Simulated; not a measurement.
# What HF and r²SCAN cost for C2H3CaCl

C2H3CaCl has 7 atoms, and is taken here as neutral and with spin multiplicity 1. A run at the r²SCAN-D4/def2-SVP level (85 basis functions) finished in 1.7 s, on 2 threads of an Arm Neoverse V2. Every run below took under ten seconds.

Neighbour distances include: Ca–C 2.28 to 2.88 Å, C–Cl 1.78 Å, C–C 1.31 Å, Ca–H 1.78 Å. Single points, computed with an electronic-structure code. Each run used 2 threads of an Arm Neoverse V2.

| Method | Basis | Energy (hartree) | Wall time | Notes |
| --- | --- | --- | --- | --- |
| r²SCAN-D4 | def2-SVP (85 functions) | −1215.32336 | 1.7 s | no search from other starts |
| HF | STO-3G (35 functions) | −1200.95086 | 0.14 s |  |

No ratio is drawn from the two times, since the runs differ in settings.

The r²SCAN-D4/def2-SVP run was launched with `dft run input.yaml --threads 2 --pin off --max-ram 4350MiB --events-out events.jsonl --progress --plain --runs-dir runs`.

Each time is the wall time of a single run on a shared host, where other jobs can slow it. The program was a development build of December 2026, and later builds may differ in speed. Unless noted, its times include a search for a lower state from other starts. Results belong to these settings; their convergence is not shown here.
